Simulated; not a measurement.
# CH6ClNOSi2 at 3 levels of theory: results, times and hardware

CH6ClNOSi2 (SMILES O=CN([SiH3])[SiH2]Cl) has 12 atoms, and is taken here as neutral and with spin multiplicity 1. A run at the CCSD(T)/def2-SVP level (126 basis functions) finished in 46 s, on 2 threads of an Intel Xeon at 2.5 GHz (Skylake/Cascade Lake).

Neighbour distances include: Si–Cl 2.07 Å, Si–N 1.76 to 1.80 Å, C–O 1.21 Å, C–N 1.38 Å. Single points, computed with an electronic-structure code. Each run used 2 threads of an Intel Xeon at 2.5 GHz (Skylake/Cascade Lake).
- MP2 (def2-TZVPP, 303 functions; 18 frozen orbitals): 38 s; energy −1209.28325 hartree, correlation energy −1.02723 hartree
- CCSD(T) (def2-SVP, 126 functions; 18 frozen orbitals): 46 s; energy −1208.57492 hartree, correlation energy −0.88730 hartree

No ratio is drawn from the two times, since the runs differ in settings.

Another geometry was used too. Neighbour distances include: Si–Cl 1.99 Å, Si–N 1.75 to 1.78 Å, C–O 1.21 Å, C–N 1.34 Å. Single point, computed with an electronic-structure code. Settings: def2-SVP (126 functions); no search from other starts. r²SCAN-D4 took 8.2 s on 2 threads of an Intel Xeon at 2.5 GHz (Skylake/Cascade Lake). Result: energy −1210.33821 hartree, HOMO–LUMO gap 5.70 eV.

The CCSD(T)/def2-SVP run was launched with `dft run input.yaml --threads 2 --pin off --max-ram 5220MiB --events-out events.jsonl --progress --plain --runs-dir runs`.

Each time is the wall time of a single run on a host shared with other jobs, which makes it rough. The times of the program are those of a development build of December 2026. Unless noted, its times include a search for a lower state from other starts. Results belong to these settings; their convergence is not shown here.
